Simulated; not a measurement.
# Ga6P6H18: results and run times by method

Ga6P6H18 has 30 atoms, and is taken here with a charge of +1 and with spin multiplicity 2. A run at the PBE0-D4/def2-TZVP level (618 basis functions) needed 21 s, on one NVIDIA H100 GPU and 2 threads of an AMD EPYC 7R13 (Zen 3). Every run below took under a minute.

Neighbour distances: Ga–P 2.35 to 2.42 Å, Ga–H 1.57 to 1.59 Å, P–H 1.43 Å. Single points, computed with an electronic-structure code. Settings: def2-TZVP (618 functions); unrestricted; no search from other starts; density fitting. Each one ran with one NVIDIA H100 GPU and 2 threads of an AMD EPYC 7R13 (Zen 3).

| Method | Energy (hartree) | Wall time | Notes |
| --- | --- | --- | --- |
| PBE-D4 | −13605.40541 | 9.0 s | started from an earlier run |
| PBE0-D4 | −13605.82344 | 21 s |  |

No cost ratio is given, since the runs differ in settings.

The PBE0-D4 run was launched with `dft run in.yaml --threads 2 --pin off --events-out ev --progress --plain --max-ram 32768MiB --backend cuda --devices 0, --max-vram 18GiB`.

Times are wall-clock times, each measured once on a shared host, where other jobs can slow it. Other jobs may have used the GPU too. The times of the program are those of a development build of December 2026. The results hold for the settings shown, and need not be converged.
